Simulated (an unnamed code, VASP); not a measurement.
What PBE and r²SCAN cost for Mg2BO3F

The system is a periodic cell of composition Mg2BO3F. A run at the r²SCAN level (28 atoms, 3×7×3 k mesh) needed 3.5 min in VASP, on one NVIDIA H100 GPU and 1 MPI rank on an AMD EPYC 7R13 (Zen 3).

Cell: 28 atoms, space group Pnma, edges of 9.330, 3.098 and 9.390 Å, angles of 90°, 9.69 Å³ per atom. Single point with forces, stress and field gradients, run with VASP 6.6.1. Settings: plane waves to 580 eV with PAW (B, F, Mg, O); a 3×7×3 k mesh; no spin polarisation. r²SCAN took 3.5 min on one NVIDIA H100 GPU and 1 MPI rank on an AMD EPYC 7R13 (Zen 3). Result: gap 5.37 eV, pressure −1.2 GPa, largest force 0.102 eV/Å.

The time of r²SCAN includes a first step with PBE, which took 81 s. A busy host probably lengthened the run of r²SCAN.

Starting cell: 28 atoms, space group Pnma, edges of 9.330, 3.098 and 9.390 Å, angles of 90°, 9.69 Å³ per atom. Relaxation of the atoms, run with the unnamed code. Further output: populations and field gradients. Settings: plane waves to 420 eV with PAW; a 3×7×3 k mesh; no spin polarisation; PBE. Result: gap 4.70 eV.

Each step of the r²SCAN run was launched with:
    mpirun -np 1 vasp_std > vasp.out

Each time is the wall time of a single run on a host shared with other jobs, which makes it rough. Other jobs may have used the GPU too. Gaps are read on the k mesh, which can miss the band edges. The results hold for the settings shown, and need not be converged.
